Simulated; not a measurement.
# Be2RuS4: results and run times by method

The system is a crystal of composition Be2RuS4. A run at the r²SCAN level (7 atoms, 12×12×12 k mesh) needed 37 s, on 1 thread of an AMD EPYC 9R45 (Zen 5). Every run below took under five minutes.

Cell: 7 atoms, space group R-3m, edges of 13.149 Å, angles of 15.2°, 19.39 Å³ per atom. Single points with forces and stress, run with an electronic-structure code. Settings: a 12×12×12 k mesh; no spin polarisation. Each one ran with 1 thread of an AMD EPYC 9R45 (Zen 5).
- PBE (plane waves to 420 eV with PAW; also bands on a path, DOS, Bader charges and populations): 2.1 min; no gap, pressure 0.0 GPa, largest force 0.003 eV/Å
- r²SCAN (plane waves to 500 eV with PAW): 37 s; no gap, pressure −1.1 GPa, largest force 0.087 eV/Å

No ratio is drawn from the two times, since the runs differ in settings.

The r²SCAN run was launched with `dft run input.yaml --threads 1 --pin off --max-ram 2560MiB --backend cpu --events-out ev --progress --plain --runs-dir out`.

Each time is the wall time of a single run on a host shared with other jobs, which makes it rough. The times of the program are those of a development build of December 2026. Results belong to these settings; their convergence is not shown here.
